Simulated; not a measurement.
# AlBSiH5: results and run times by method

AlBSiH5 has 8 atoms, and is taken here with a charge of +1 and with spin multiplicity 1. A run at the CCSD(T)/def2-TZVPP level (185 basis functions) took 23 s, on 2 threads of an Arm Neoverse V1. Every run below took under a minute.

Neighbour distances include: Al–Si 2.30 Å, B–Si 1.91 Å, Al–B 2.44 Å, Si–H 1.47 to 1.69 Å. Single points, computed with an electronic-structure code. Settings: def2-TZVPP (185 functions). Each one ran with 2 threads of an Arm Neoverse V1.

| Method | Energy (hartree) | Correlation energy (hartree) | HOMO–LUMO gap (eV) | Wall time | Notes |
| --- | --- | --- | --- | --- | --- |
| PBE-D4 | −559.12801 | – | – | 2.1 s |  |
| r²SCAN-D4 | −559.38488 | – | – | 5.0 s |  |
| B3LYP-D4 | −559.51473 | – | – | 3.0 s |  |
| PBE0-D4 | −559.18669 | – | 5.33 | 2.9 s |  |
| ωB97M-V | −559.39051 | – | – | 10 s |  |
| CCSD(T) | −558.49568 | −0.35916 | – | 23 s | 11 frozen orbitals |

With matching settings and hardware, r²SCAN-D4 took about 2.4 times as long as PBE-D4, ωB97M-V about 4.8 times and CCSD(T) about 11 times.

The CCSD(T) run was launched with `dft run in.yaml --threads 2 --pin off --events-out ev --progress --plain --max-ram 4352MiB`.

Times are wall-clock times, each measured once on a shared host, where other jobs can slow it. The program was a development build of December 2026, and later builds may differ in speed. Unless noted, its times include a search for a lower state from other starts. The results hold for the settings shown, and need not be converged.
